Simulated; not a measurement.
# Sc2PtNi: results and run times by method

The system is a crystal of composition Sc2PtNi. A relaxation of cell and atoms at the r²SCAN level (4 atoms, 12×12×12 k mesh) needed 1.9 min, on 1 thread of an Arm Neoverse V1. Every run below took under five minutes.

Starting cell: 4 atoms, space group Fm-3m, edges of 4.563 Å, angles of 60°, 16.79 Å³ per atom. Relaxations of cell and atoms, computed with an electronic-structure code. Settings: a 12×12×12 k mesh; no spin polarisation.

| Method | Basis | Relaxed volume (Å³/atom) | Gap (eV) | Wall time | Hardware |
| --- | --- | --- | --- | --- | --- |
| PBE | PAW, 420 eV | 17.05 | none | 38 s | 1 thread, Arm Neoverse V2 |
| r²SCAN | PAW, 500 eV | 16.73 | none | 1.9 min | 1 thread, Arm Neoverse V1 |

No ratio is drawn from the two times, since the runs differ in hardware and settings.

The r²SCAN run was launched with `dft run input.yaml --threads 1 --pin off --max-ram 2560MiB --backend cpu --events-out ev --progress --plain --runs-dir out`.

Each time is the wall time of a single run on a host shared with other jobs, which makes it rough. The program was a development build of December 2026, and later builds may differ in speed. Results belong to these settings; their convergence is not shown here.
